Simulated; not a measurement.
# CH2GeSn: results and run times by method

CH2GeSn has 5 atoms, and is taken here as neutral and with spin multiplicity 1. A run at the r²SCAN-D4/def2-SVP level (82 basis functions) finished in 1.2 s, on 2 threads of an Intel Xeon Platinum 8259CL (Cascade Lake). Every run below took under ten seconds.

Neighbour distances: Sn–C 2.19 Å, Ge–C 1.81 Å, Sn–H 1.82 Å, C–H 1.08 Å. Single points, run with an electronic-structure code. Each run used 2 threads of an Intel Xeon Platinum 8259CL (Cascade Lake).

| Method | Basis | Energy (hartree) | Wall time | Notes |
| --- | --- | --- | --- | --- |
| r²SCAN-D4 | def2-SVP (82 functions) | −2330.28791 | 1.2 s | no search from other starts; core potential |
| HF | STO-3G (52 functions) | −8053.46549 | 0.91 s |  |

No cost ratio is given, since the runs differ in settings.

The r²SCAN-D4/def2-SVP run was launched with `dft run input.yaml --threads 2 --pin off --max-ram 4350MiB --events-out events.jsonl --progress --plain --runs-dir runs`.

Times are wall-clock times, each measured once on a host shared with other jobs, which makes it rough. The times of the program are those of a development build of December 2026. Unless noted, its times include a search for a lower state from other starts. The results hold for the settings shown, and need not be converged.
